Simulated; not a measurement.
# GaSiOF2 at 2 levels of theory: results, times and hardware

GaSiOF2 (SMILES O=[Si](F)[Ga][F]) has 5 atoms, and is taken here as neutral and with spin multiplicity 2. A run at the r²SCAN-D4/def2-SVP level (92 basis functions) took 2.3 s, on 2 threads of an Intel Xeon Platinum 8488C (Sapphire Rapids). Every run below took under a minute.

Neighbour distances: Ga–Si 2.66 Å, Ga–F 1.81 Å, Si–F 1.64 Å, Si–O 1.51 Å. Single points, computed with an electronic-structure code. Settings: unrestricted. Hardware for each run: 2 threads of an Intel Xeon Platinum 8488C (Sapphire Rapids).

| Method | Basis | Energy (hartree) | Wall time | Notes |
| --- | --- | --- | --- | --- |
| r²SCAN-D4 | def2-SVP (92 functions) | −2488.61679 | 2.3 s | no search from other starts |
| HF | STO-3G (42 functions) | −2456.43358 | 11 s |  |

No ratio is drawn from the two times, since the runs differ in settings. ⟨S²⟩ of the unrestricted determinant reaches 1.36, against 0.75 for a pure spin state.

The r²SCAN-D4/def2-SVP run was launched with `dft run input.yaml --threads 2 --pin off --max-ram 4350MiB --events-out events.jsonl --progress --plain --runs-dir runs`.

Times are wall-clock times, each measured once on a shared host, where other jobs can slow it. The times of the program are those of a development build of December 2026. Unless noted, its times include a search for a lower state from other starts. The results hold for the settings shown, and need not be converged.
